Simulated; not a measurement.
# What r²SCAN and CCSD(T) cost for C2FNaO

C2FNaO has 5 atoms, and is taken here as neutral and with spin multiplicity 1. A run at the CCSD(T)/def2-TZVPP level (156 basis functions) needed 3.0 min, on 1 thread of an AMD EPYC (Zen 3). Every run below took under five minutes.

Neighbour distances include: Na–F 2.34 Å, Na–C 2.22 Å, C–F 1.44 Å, C–O 1.18 Å. Single points, run with an electronic-structure code. Hardware for each run: 1 thread of an AMD EPYC (Zen 3).
- PBE0 (def2-TZVPD, 189 functions; also forces): 20 s; energy −413.23977 hartree, HOMO–LUMO gap 3.22 eV, dipole 9.44 D
- CCSD(T) (def2-TZVPP, 156 functions; 5 frozen orbitals): 3.0 min; energy −412.90998 hartree, correlation energy −0.99541 hartree

No cost ratio is given, since the runs differ in settings.

Another geometry was used too. Neighbour distances include: Na–F 1.97 Å, Na–C 2.19 Å, C–F 1.43 Å, C–O 1.18 Å. Single point, computed with an electronic-structure code. Settings: def2-SVP (71 functions); no search from other starts. r²SCAN-D4 took 4.2 s on 1 thread of an AMD EPYC (Zen 3). Result: energy −413.09072 hartree.

The CCSD(T)/def2-TZVPP run was launched with `dft run input.yaml --threads 1 --pin off --max-ram 2610MiB --events-out events.jsonl --progress --plain --runs-dir runs`.

Times are wall-clock times, each measured once on a shared host, where other jobs can slow it. The times of the program are those of a development build of December 2026. Unless noted, its times include a search for a lower state from other starts. The results hold for the settings shown, and need not be converged.
